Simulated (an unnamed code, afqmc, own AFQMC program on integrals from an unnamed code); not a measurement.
MoH2SO2Cl: results and run times by method

MoH2SO2Cl has 7 atoms, and is taken here as neutral and with spin multiplicity 4, which need not be its ground state. A run at the CCSD(T)/def2-QZVPP level (395 basis functions) needed 3.7 min in the unnamed code, on one NVIDIA H100 GPU and 1 thread of an AMD EPYC 7R13 (Zen 3).

Neighbour distances: Mo–Cl 2.29 Å, Mo–S 2.31 Å, Mo–O 1.85 to 1.90 Å, O–H 0.97 Å. Single points, computed with the unnamed code. Settings: unrestricted; core potential. Each run used one NVIDIA H100 GPU and 1 thread of an AMD EPYC 7R13 (Zen 3).

Method   Basis                       Energy (hartree)  Correlation energy (hartree)  Wall time  Notes
PBE      def2-TZVP (188 functions)   −1077.96368       –                             6.0 s
r²SCAN   def2-TZVP (188 functions)   −1078.35872       –                             6.5 s
B3LYP    def2-TZVP (188 functions)   −1078.49435       –                             7.5 s
PBE0     def2-TZVP (188 functions)   −1077.97513       –                             8.0 s
ωB97M-V  def2-TZVP (188 functions)   −1078.24880       –                             15 s
B2PLYP   def2-TZVP (188 functions)   −1077.89935       –                             9.0 s      16 frozen orbitals
CCSD(T)  def2-TZVPP (230 functions)  −1076.76159       −1.09921                      42 s       16 frozen orbitals
CCSD(T)  def2-QZVPP (395 functions)  −1076.87825       −1.18014                      3.7 min    16 frozen orbitals

No ratio to PBE/def2-TZVP is drawn for the higher levels, because of different settings or searches for a lower state.

The geometry is the same as above. Single point, run with afqmc (an in-house AFQMC program). Settings: def2-SVP (105 functions); unrestricted; 33 correlated electrons; integrals made beforehand. AFQMC/CISD (phaseless, with the CISD trial state; statistical error 0.48 millihartree) result: energy −1075.98370 hartree.

The CCSD(T)/def2-QZVPP run was launched with:
    dft run in.yaml --threads 1 --pin off --events-out ev --progress --plain --max-ram 24576MiB --backend cuda --devices 0, --max-vram 18GiB

Times are wall-clock times, each measured once on a shared host, where other jobs can slow it. Other jobs may have used the GPU too. The times of the unnamed code are those of a development build of December 2026. Unless noted, its times include a search for a lower state from other starts. The results hold for the settings shown, and need not be converged.
